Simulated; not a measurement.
# What PBE and PBE0 cost for Sn2Bi

Sn2Bi has 3 atoms, and is taken here with a charge of +1 and with spin multiplicity 1. A run at the PBE0-D4/def2-TZVP level (150 basis functions) took 3.2 s, on 2 threads of an Arm Neoverse V2, building on an earlier run. Every run below took under ten seconds.

Neighbour distances: Sn–Bi 2.77 Å. Single points, run with an electronic-structure code. Settings: def2-TZVP (150 functions); no search from other starts; core potential; started from an earlier run. Each one ran with 2 threads of an Arm Neoverse V2.

| Method | Energy (hartree) | HOMO–LUMO gap (eV) | Wall time |
| --- | --- | --- | --- |
| PBE-D4 | −643.10142 | 1.17 | 2.1 s |
| PBE0-D4 | −643.07537 | 2.40 | 3.2 s |

No cost ratio is given, because of a start from an earlier run.

The PBE0-D4 run was launched with `dft run in.yaml --threads 2 --pin off --events-out ev --progress --plain --max-ram 4352MiB`.

Times are wall-clock times, each measured once on a host shared with other jobs, which makes it rough. The times of the program are those of a development build of December 2026. The results hold for the settings shown, and need not be converged.
